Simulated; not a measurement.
# How long does CCSD(T) take for C2LiOS?

C2LiOS (SMILES [Li][O][C+]=C=S) has 5 atoms, and is taken here with a charge of +1 and with spin multiplicity 1. A run at the CCSD(T)/def2-TZVPP level (154 basis functions) took 20 s, on 1 thread of an Arm Neoverse V1.

Neighbour distances: C–S 1.57 Å, C–O 1.20 Å, C–C 1.28 Å, Li–O 1.79 Å. Single points, run with an electronic-structure code. Hardware for each run: 1 thread of an Arm Neoverse V1.

| Method | Basis | Energy (hartree) | Correlation energy (hartree) | HOMO–LUMO gap (eV) | Wall time | Notes |
| --- | --- | --- | --- | --- | --- | --- |
| PBE0 | def2-TZVPD (177 functions) | −556.59587 | – | 1.52 | 8.1 s | also forces |
| CCSD(T) | def2-TZVPP (154 functions) | −556.14306 | −0.77003 | – | 20 s | 8 frozen orbitals |

No ratio is drawn from the two times, since the runs differ in settings.

Another geometry was used too. Neighbour distances: C–S 1.59 Å, C–O 1.21 Å, C–C 1.25 Å, Li–O 1.71 Å. Single point, computed with an electronic-structure code. Settings: def2-SVP (69 functions); no search from other starts. r²SCAN-D4 took 32 s on 1 thread of an Arm Neoverse V1. Result: energy −556.50190 hartree.

The CCSD(T)/def2-TZVPP run was launched with `dft run input.yaml --threads 1 --pin off --max-ram 2610MiB --events-out events.jsonl --progress --plain --runs-dir runs`.

Each time is the wall time of a single run on a host shared with other jobs, which makes it rough. The times of the program are those of a development build of December 2026. Unless noted, its times include a search for a lower state from other starts. Results belong to these settings; their convergence is not shown here.
